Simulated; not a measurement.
# What PBE and PBE0 cost for AlB5

AlB5 has 6 atoms, and is taken here as neutral and with spin multiplicity 3, which need not be its ground state. A run at the PBE0-D4/def2-TZVP level (192 basis functions) took 7.0 s, on 4 threads of an Arm Neoverse N1. Every run below took under a minute.

Neighbour distances: Al–B 2.20 Å, B–B 1.56 to 1.83 Å. Single points, computed with an electronic-structure code. Settings: def2-TZVP (192 functions); unrestricted; no search from other starts. Hardware for each run: 4 threads of an Arm Neoverse N1.

| Method | Energy (hartree) | Wall time | Notes |
| --- | --- | --- | --- |
| PBE-D4 | −366.14264 | 4.5 s | started from an earlier run |
| r²SCAN-D4 | −366.35551 | 10 s | started from an earlier run |
| PBE0-D4 | −366.16964 | 7.0 s |  |

No ratio to PBE-D4 is drawn for r²SCAN-D4 or PBE0-D4, because of different settings or a start from an earlier run. ⟨S²⟩ of the unrestricted determinant reaches 2.25, against 2.00 for a pure spin state.

The PBE0-D4 run was launched with `dft run in.yaml --threads 4 --pin off --events-out ev --progress --plain --max-ram 3916MiB`.

Times are wall-clock times, each measured once on a shared host, where other jobs can slow it. The times of the program are those of a development build of December 2026. Results belong to these settings; their convergence is not shown here.
